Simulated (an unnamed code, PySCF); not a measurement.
NbN3H6S: results and run times by method

NbN3H6S (SMILES [NH2][Nb]([NH2])([NH2])=[S]) has 11 atoms, and is taken here as neutral and with spin multiplicity 1. A run at the CCSD(T)/def2-TZVPP level (275 basis functions) needed 8.5 min in the unnamed code, on 4 threads of an Arm Neoverse V2.

Neighbour distances: Nb–S 2.16 Å, Nb–N 1.97 Å, N–H 1.01 Å. Single points, run with the unnamed code. Settings: core potential. Each run used 4 threads of an Arm Neoverse V2.

Method      Basis                       Energy (hartree)  Correlation energy (hartree)  HOMO–LUMO gap (eV)  Dipole (D)  Wall time  Notes
LDA         def2-TZVPP (275 functions)  −620.47076        –                             3.95                –           1.9 s
BLYP-D4     def2-TZVPP (275 functions)  −623.25581        –                             3.92                –           3.2 s
B97M-V      def2-TZVPP (275 functions)  −623.18520        –                             4.42                –           14 s
r²SCAN-D4   def2-TZVPP (275 functions)  −623.22706        –                             4.32                4.18        7.5 s      also forces
HSE06-D4    def2-TZVPP (275 functions)  −622.94789        –                             5.11                –           5.5 s
PBE0-D4     def2-TZVPP (275 functions)  −622.96485        –                             5.88                –           4.6 s
r²SCANh-D4  def2-TZVPP (275 functions)  −623.19090        –                             5.04                –           8.5 s
B2PLYP      def2-TZVPP (275 functions)  −622.96725        –                             –                   –           9.5 s      8 frozen orbitals
MP2         def2-QZVPP (502 functions)  −622.41062        −1.41291                      –                   –           31 s       8 frozen orbitals
RPA@PBE     def2-TZVPP (275 functions)  −622.88275        −1.98729                      –                   –           9.5 s      8 frozen orbitals
CCSD(T)     def2-TZVPP (275 functions)  −622.34875        −1.37472                      –                   –           8.5 min    8 frozen orbitals

With matching settings and hardware, B2PLYP/def2-TZVPP took about 5.0 times as long as LDA/def2-TZVPP, RPA@PBE/def2-TZVPP about 5.0 times and CCSD(T)/def2-TZVPP about 270 times. No ratio to LDA/def2-TZVPP is drawn for r²SCAN-D4/def2-TZVPP or MP2/def2-QZVPP, since the runs differ in settings.

Another geometry was used too. Neighbour distances: Nb–S 2.22 Å, Nb–N 1.97 Å, N–H 1.02 Å. Single points, run with PySCF 2.14.0. Each one ran with 1 thread of an Intel Xeon at 2.7 GHz.

Method   Basis                     Energy (hartree)  Correlation energy (hartree)  HOMO–LUMO gap (eV)  Dipole (D)  Notes
HF       def2-SVP (121 functions)  −620.60154        –                             10.87               5.34        core potential; also forces
B3LYP    def2-SVP (121 functions)  −622.97544        –                             5.05                4.41        core potential; also forces
CCSD(T)  3-21G (88 functions)      −4297.94278       −0.68673                      –                   –           22 frozen orbitals

The CCSD(T)/def2-TZVPP run was launched with:
    dft run in.yaml --threads 4 --pin off --events-out ev --progress --plain --max-ram 11315MiB

Times are wall-clock times, each measured once on a host shared with other jobs, which makes it rough. The times of the unnamed code are those of a development build of December 2026. Unless noted, its times include a search for a lower state from other starts. Results belong to these settings; their convergence is not shown here.
